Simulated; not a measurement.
CH6AlSi: results and run times by method

CH6AlSi has 9 atoms, and is taken here with a charge of −1 and with spin multiplicity 1. A run at the CCSD(T)/def2-TZVPPD level (235 basis functions) took 58 s, on 2 threads of an Arm Neoverse V2. Every run below took under a minute.

Neighbour distances include: Al–Si 2.48 Å, Al–C 1.83 Å, Si–H 1.51 Å, Al–H 1.62 Å. Single points, run with an electronic-structure code. Settings: def2-TZVPPD (235 functions). Hardware for each run: 2 threads of an Arm Neoverse V2.

Method     Energy (hartree)  Correlation energy (hartree)  HOMO–LUMO gap (eV)  Wall time  Notes
PBE-D4     −573.31111        –                             –                   2.5 s
r²SCAN-D4  −573.57499        –                             –                   4.9 s
B3LYP-D4   −573.72206        –                             –                   3.5 s
PBE0-D4    −573.36773        –                             3.82                3.4 s
ωB97M-V    −573.57527        –                             –                   11 s
CCSD(T)    −572.67979        −0.47951                      –                   58 s       11 frozen orbitals

With matching settings and hardware, r²SCAN-D4 took about 1.9 times as long as PBE-D4, ωB97M-V about 4.3 times and CCSD(T) about 23 times.

The CCSD(T) run was launched with:
    dft run in.yaml --threads 2 --pin off --events-out ev --progress --plain --max-ram 4352MiB

Each time is the wall time of a single run on a host shared with other jobs, which makes it rough. The program was a development build of December 2026, and later builds may differ in speed. Unless noted, its times include a search for a lower state from other starts. The results hold for the settings shown, and need not be converged.
